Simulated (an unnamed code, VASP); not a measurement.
# What HSE06 cost for CdZn7Si8P16

The system is a periodic cell of composition CdZn7Si8P16. A run at the HSE06 level (64 atoms, 1×1×1 shifted k mesh) finished in 28 s in the unnamed code, on one NVIDIA GB300 GPU and 8 threads of an Arm Neoverse V2.

Cell: 64 atoms, edges of 10.775, 10.771 and 10.464 Å, angles of 90°, 18.98 Å³ per atom. Single point with forces, populations and analysis of states, computed with the unnamed code. Settings: plane waves to 420 eV with PAW; a 1×1×1 shifted k mesh; no spin polarisation; symmetry off. HSE06 took 28 s on one NVIDIA GB300 GPU and 8 threads of an Arm Neoverse V2. Result: gap 2.64 eV, largest force 0.338 eV/Å.

The cell is the same as above. Single point with forces, stress and fields on a grid, run with VASP 6.6.1. Settings: plane waves to 500 eV with PAW (Cd, P, Si, Zn); a 1×1×1 shifted k mesh; no spin polarisation; symmetry off. PBEsol result: gap 1.79 eV, pressure 0.2 GPa, largest force 0.033 eV/Å.

The HSE06 run was launched with `dft run in.yaml --threads 8 --pin off --max-ram 118750MiB --runs-dir r --events-out ev --progress --plain --backend cuda --devices 0,`.

Times are wall-clock times, each measured once on a host shared with other jobs, which makes it rough. Other jobs may have used the GPU too. The unnamed code was a development build of December 2026, and later builds may differ in speed. Gaps are read on the k mesh, which can miss the band edges. The results hold for the settings shown, and need not be converged.
